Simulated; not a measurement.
# The cost of calculations on C5H6GeOS

C5H6GeOS (SMILES O=Cc1c[c]([GeH3])cs1) has 14 atoms, and is taken here as neutral and with spin multiplicity 1. A run at the CCSD(T)/def2-SVP level (164 basis functions) needed 1.8 min, on 2 threads of an Arm Neoverse V2. Every run below took under five minutes.

Neighbour distances include: Ge–C 1.96 Å, C–S 1.72 to 1.74 Å, C–O 1.21 Å, C–C 1.38 to 1.46 Å. Single points, computed with an electronic-structure code. Each run used 2 threads of an Arm Neoverse V2.
- MP2 (def2-TZVPP, 360 functions; 20 frozen orbitals): 25 s; energy −2742.12626 hartree, correlation energy −1.45086 hartree
- CCSD(T) (def2-SVP, 164 functions; 20 frozen orbitals): 1.8 min; energy −2741.25409 hartree, correlation energy −1.28654 hartree

No ratio is drawn from the two times, since the runs differ in settings.

Another geometry was used too. Neighbour distances include: Ge–C 1.94 Å, C–S 1.71 to 1.74 Å, C–O 1.21 Å, C–C 1.37 to 1.44 Å. Single point, computed with an electronic-structure code. Settings: def2-SVP (164 functions); no search from other starts. r²SCAN-D4 took 4.2 s on 2 threads of an Arm Neoverse V2. Result: energy −2743.77288 hartree, HOMO–LUMO gap 3.40 eV.

The CCSD(T)/def2-SVP run was launched with `dft run input.yaml --threads 2 --pin off --max-ram 5220MiB --events-out events.jsonl --progress --plain --runs-dir runs`.

Times are wall-clock times, each measured once on a host shared with other jobs, which makes it rough. The program was a development build of December 2026, and later builds may differ in speed. Unless noted, its times include a search for a lower state from other starts. Results belong to these settings; their convergence is not shown here.
